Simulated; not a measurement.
C11H10: results and run times by method

C11H10 (SMILES Cc1cccc2ccccc12) has 21 atoms, and is taken here as neutral and with spin multiplicity 1. A run at the CCSD(T)/def2-TZVPP level (481 basis functions) took 59 s, on one NVIDIA H100 GPU and 4 threads of an AMD EPYC 7R13 (Zen 3).

Neighbour distances: C–C 1.36 to 1.50 Å, C–H 1.08 to 1.09 Å. Single points, run with an electronic-structure code. Each run used one NVIDIA H100 GPU and 4 threads of an AMD EPYC 7R13 (Zen 3).

Method      Basis                       Energy (hartree)  Correlation energy (hartree)  HOMO–LUMO gap (eV)  Dipole (D)  Wall time  Notes
LDA         def2-TZVPP (481 functions)  −421.43682        –                             3.37                –           5.5 s
revPBE-D4   def2-TZVPP (481 functions)  −425.31620        –                             3.41                –           4.0 s
B97M-V      def2-TZVPP (481 functions)  −425.39483        –                             3.69                –           5.0 s
r²SCAN-D4   def2-TZVPP (481 functions)  −425.11764        –                             3.64                0.39        5.0 s      also forces
HSE06-D4    def2-TZVPP (481 functions)  −424.84123        –                             4.31                –           7.5 s
PBE0-D4     def2-TZVPP (481 functions)  −424.86697        –                             5.06                –           4.6 s
r²SCANh-D4  def2-TZVPP (481 functions)  −425.09932        –                             4.27                –           5.5 s
B2PLYP      def2-TZVPP (481 functions)  −424.97891        –                             –                   –           6.5 s      11 frozen orbitals
MP2         def2-QZVPP (927 functions)  −424.40538        −1.85104                      –                   –           12 s       11 frozen orbitals
RPA@PBE     def2-TZVPP (481 functions)  −425.19854        −2.75393                      –                   –           9.6 s      11 frozen orbitals
CCSD(T)     def2-TZVPP (481 functions)  −424.40967        −1.87266                      –                   –           59 s       11 frozen orbitals

No ratio to LDA/def2-TZVPP is drawn for the higher levels, because of different settings or a GPU on a shared host. A busy host probably lengthened the runs of HSE06-D4/def2-TZVPP, PBE0-D4/def2-TZVPP and r²SCANh-D4/def2-TZVPP.

The CCSD(T)/def2-TZVPP run was launched with:
    dft run in.yaml --threads 4 --pin off --events-out ev --progress --plain --max-ram 46080MiB --backend cuda --devices 0, --max-vram 37GiB

Each time is the wall time of a single run on a host shared with other jobs, which makes it rough. Other jobs may have used the GPU too. The program was a development build of December 2026, and later builds may differ in speed. Unless noted, its times include a search for a lower state from other starts. The results hold for the settings shown, and need not be converged.
